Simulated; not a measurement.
# YN2H5O at 3 levels of theory: results, times and hardware

YN2H5O has 9 atoms, and is taken here as neutral and with spin multiplicity 1. A geometry optimisation at the PBE0-D4/def2-TZVP level (163 basis functions) needed 21 s, on 4 threads of an Arm Neoverse V1. Every run below took under a minute.

Neighbour distances include: Y–O 1.98 Å, Y–N 2.09 Å, Y–H 2.63 Å, O–H 0.96 Å. Single points, computed with an electronic-structure code. Each run used 2 threads of an Arm Neoverse V1.
- r²SCAN-D4 (def2-SVP, 98 functions; no search from other starts; core potential): 2.1 s; energy −225.94420 hartree, HOMO–LUMO gap 3.83 eV
- HF (STO-3G, 47 functions): 0.86 s; energy −3481.82904 hartree

No cost ratio is given, since the runs differ in settings.

Neighbour distances at the start include: Y–O 1.98 Å, Y–N 2.09 Å, Y–H 2.63 Å, O–H 0.96 Å. Geometry optimisation, computed with an electronic-structure code. Settings: def2-TZVP (163 functions); core potential. PBE0-D4 took 21 s on 4 threads of an Arm Neoverse V1. Result: energy −226.05975 hartree, dipole 0.14 D.

The PBE0-D4/def2-TZVP run was launched with `dft run in.yaml --threads 4 --pin off --events-out ev --progress --plain --max-ram 10444MiB`.

Each time is the wall time of a single run on a host shared with other jobs, which makes it rough. The program was a development build of December 2026, and later builds may differ in speed. Unless noted, its times include a search for a lower state from other starts. The results hold for the settings shown, and need not be converged.
